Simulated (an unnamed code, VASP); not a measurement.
# How long does r²SCANh take for Hg4SiP3?

The system is a crystal of composition Hg4SiP3. A run at the r²SCANh level (8 atoms, 4×4×4 k mesh) took 1.9 min in the unnamed code, on 2 threads of an Intel Xeon 6975P-C (Granite Rapids).

Cell: 8 atoms, space group P4/mmm, edges of 4.317, 4.317 and 7.915 Å, angles of 90°, 18.44 Å³ per atom. Single point with forces, stress, DOS, Bader charges, populations and fields on a grid, computed with the unnamed code. Settings: plane waves to 500 eV with PAW; a 4×4×4 k mesh; no spin polarisation. r²SCANh took 1.9 min on 2 threads of an Intel Xeon 6975P-C (Granite Rapids). Result: no gap, pressure 21.8 GPa, largest force 1.822 eV/Å.

The forces show that the atoms are well away from equilibrium.

The cell is the same as above. Single point with forces and stress, run with VASP 6.6.1. Settings: plane waves to 550 eV with PAW (Hg, P, Si); a 6×6×4 k mesh; no spin polarisation. r²SCAN result: no gap, pressure 23.4 GPa, largest force 1.969 eV/Å.

The forces show that the atoms are well away from equilibrium.

The r²SCANh run was launched with `dft run input.yaml --threads 2 --pin off --max-ram 5632MiB --backend cpu --events-out ev --progress --plain --runs-dir out`.

Times are wall-clock times, each measured once on a host shared with other jobs, which makes it rough. The times of the unnamed code are those of a development build of December 2026. The results hold for the settings shown, and need not be converged.
